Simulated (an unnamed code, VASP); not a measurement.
# What HSE06 cost for Ca3Cd3F12

The system is an interface cell of composition Ca3Cd3F12. A run at the HSE06 level (18 atoms, 6×6×1 k mesh) needed 34 s in the unnamed code, on 4 threads of an Intel Xeon 6975P-C (Granite Rapids).

Cell: 18 atoms, edges of 3.897, 3.897 and 18.931 Å, angles of 90°, 90° and 120°. Single points, computed with the unnamed code. Settings: no spin polarisation. Each one ran with 4 threads of an Intel Xeon 6975P-C (Granite Rapids).
- r²SCAN (plane waves to 500 eV with PAW (an earlier set); 9×9×2 mesh; also forces): 12 s; gap 4.16 eV, largest force 0.072 eV/Å
- HSE06 (plane waves to 420 eV with PAW (an earlier set); 6×6×1 mesh; also fields on a grid): 34 s; gap 5.56 eV

No cost ratio is given, since the runs differ in settings.

The cell is the same as above. Single points with forces and stress, computed with VASP 6.6.1. Settings: a 9×9×2 k mesh; no spin polarisation. Each run used 1 MPI rank on an Intel Xeon.
- PBE (plane waves to 520 eV with PAW (Ca_sv, Cd, F)): gap 3.47 eV, largest force 0.018 eV/Å
- r²SCAN (plane waves to 580 eV with PAW (Ca_sv, Cd, F)): gap 4.13 eV, largest force 0.068 eV/Å

Another structure of this composition, at the start: 18 atoms, edges of 3.846, 3.846 and 22.909 Å, angles of 90°, 59.8° and 120°. Relaxation of the atoms and part of the cell, computed with the unnamed code. Further output: populations. Settings: plane waves to 500 eV with PAW; a 9×9×2 k mesh; no spin polarisation. r²SCAN took 2.6 min on 2 threads of an Intel Xeon Platinum 8488C (Sapphire Rapids). Result: gap 4.36 eV.

The HSE06 run was launched with `dft run input.yaml --threads 4 --pin off --max-ram 10240MiB --backend cpu --events-out ev --progress --plain --runs-dir out`.

Each time is the wall time of a single run on a shared host, where other jobs can slow it. The unnamed code was a development build of December 2026, and later builds may differ in speed. Gaps lie between the cell's highest filled and lowest empty level on the k mesh. The results hold for the settings shown, and need not be converged.
